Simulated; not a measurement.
# What PBE and CCSD(T) cost for AsHO

AsHO has 3 atoms, and is taken here as neutral and with spin multiplicity 1. A run at the CCSD(T)/def2-QZVPP level (176 basis functions) needed 19 s, on 1 thread of an Arm Neoverse V1. Every run below took under a minute.

Neighbour distances: As–O 1.62 Å, As–H 1.57 Å. Single points, computed with an electronic-structure code. Settings: def2-QZVPP (176 functions). Each run used 1 thread of an Arm Neoverse V1.

| Method | Energy (hartree) | Correlation energy (hartree) | Wall time | Notes |
| --- | --- | --- | --- | --- |
| BLYP | −2311.79923 | – | 10 s | unrestricted |
| PBE | −2311.33774 | – | 10 s | unrestricted |
| B97M-V | −2311.30442 | – | 21 s | unrestricted |
| r²SCAN | −2311.69433 | – | 14 s | unrestricted |
| HF | −2309.68044 | – | 24 s | unrestricted |
| B3LYP | −2311.78794 | – | 8.5 s | unrestricted |
| PBE0 | −2311.38532 | – | 9.0 s | unrestricted |
| ωB97M-V | −2311.59239 | – | 21 s | unrestricted |
| B2PLYP | −2311.29474 | – | 32 s | 15 frozen orbitals; unrestricted |
| CCSD(T) | −2310.10472 | −0.43336 | 19 s | 15 frozen orbitals |

No ratio to PBE is drawn for the higher levels, because of different settings or searches for a lower state. ⟨S²⟩ of the unrestricted determinant reaches 0.54, against 0.00 for a pure spin state.

The CCSD(T) run was launched with `dft run in.yaml --threads 1 --pin off --events-out ev --progress --plain --max-ram 2393MiB`.

Times are wall-clock times, each measured once on a shared host, where other jobs can slow it. The program was a development build of December 2026, and later builds may differ in speed. Unless noted, its times include a search for a lower state from other starts. The results hold for the settings shown, and need not be converged.
